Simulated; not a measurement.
# What r²SCAN and MP2 cost for SiPH2F3

SiPH2F3 (SMILES FP[SiH](F)F) has 7 atoms, and is taken here as neutral and with spin multiplicity 1. A run at the MP2/def2-TZVPP level (205 basis functions) needed 5.4 s, on 1 thread of an Intel Xeon 6975P-C (Granite Rapids). Every run below took under ten seconds.

Neighbour distances include: Si–P 2.28 Å, P–F 1.66 Å, Si–F 1.63 Å, P–H 1.45 Å. Single points, computed with an electronic-structure code. Hardware for each run: 1 thread of an Intel Xeon 6975P-C (Granite Rapids).
- PBE0 (def2-TZVPD, 224 functions; also forces): 7.2 s; energy −931.34622 hartree, HOMO–LUMO gap 6.16 eV, dipole 1.51 D
- MP2 (def2-TZVPP, 205 functions; 13 frozen orbitals): 5.4 s; energy −930.47418 hartree, correlation energy −1.01293 hartree
- CCSD(T) (def2-SVP, 88 functions; 13 frozen orbitals): 5.4 s; energy −929.64215 hartree, correlation energy −0.80791 hartree

No ratio to PBE0/def2-TZVPD is drawn for MP2/def2-TZVPP or CCSD(T)/def2-SVP, since the runs differ in settings.

Another geometry was used too. Neighbour distances include: Si–P 2.24 Å, P–F 1.64 Å, Si–F 1.60 Å, P–H 1.41 Å. Single point, run with an electronic-structure code. Settings: def2-SVP (88 functions); no search from other starts. r²SCAN-D4 took 1.5 s on 1 thread of an Intel Xeon 6975P-C (Granite Rapids). Result: energy −931.08264 hartree, HOMO–LUMO gap 4.62 eV.

The MP2/def2-TZVPP run was launched with `dft run input.yaml --threads 1 --pin off --max-ram 2610MiB --events-out events.jsonl --progress --plain --runs-dir runs`.

Times are wall-clock times, each measured once on a shared host, where other jobs can slow it. The program was a development build of December 2026, and later builds may differ in speed. Unless noted, its times include a search for a lower state from other starts. Results belong to these settings; their convergence is not shown here.
